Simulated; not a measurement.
CH2Cl2Si2 at 2 levels of theory: results, times and hardware

CH2Cl2Si2 (SMILES Cl[Si]C=[SiH]Cl) has 7 atoms, and is taken here as neutral and with spin multiplicity 1. A run at the r²SCAN-D4/def2-SVP level (96 basis functions) finished in 4.5 s, on 1 thread of an Arm Neoverse V2. Every run below took under ten seconds.

Neighbour distances: Si–Cl 2.01 to 2.11 Å, Si–C 1.77 to 1.88 Å, Si–H 1.45 Å, C–H 1.09 Å. Single points, run with an electronic-structure code. Hardware for each run: 1 thread of an Arm Neoverse V2.

Method     Basis                    Energy (hartree)  HOMO–LUMO gap (eV)  Wall time  Notes
r²SCAN-D4  def2-SVP (96 functions)  −1538.08117       2.27                4.5 s      no search from other starts
HF         STO-3G (43 functions)    −1518.92949       –                   0.32 s

No cost ratio is given, since the runs differ in settings.

The r²SCAN-D4/def2-SVP run was launched with:
    dft run input.yaml --threads 1 --pin off --max-ram 2610MiB --events-out events.jsonl --progress --plain --runs-dir runs

Each time is the wall time of a single run on a host shared with other jobs, which makes it rough. The times of the program are those of a development build of December 2026. Unless noted, its times include a search for a lower state from other starts. The results hold for the settings shown, and need not be converged.
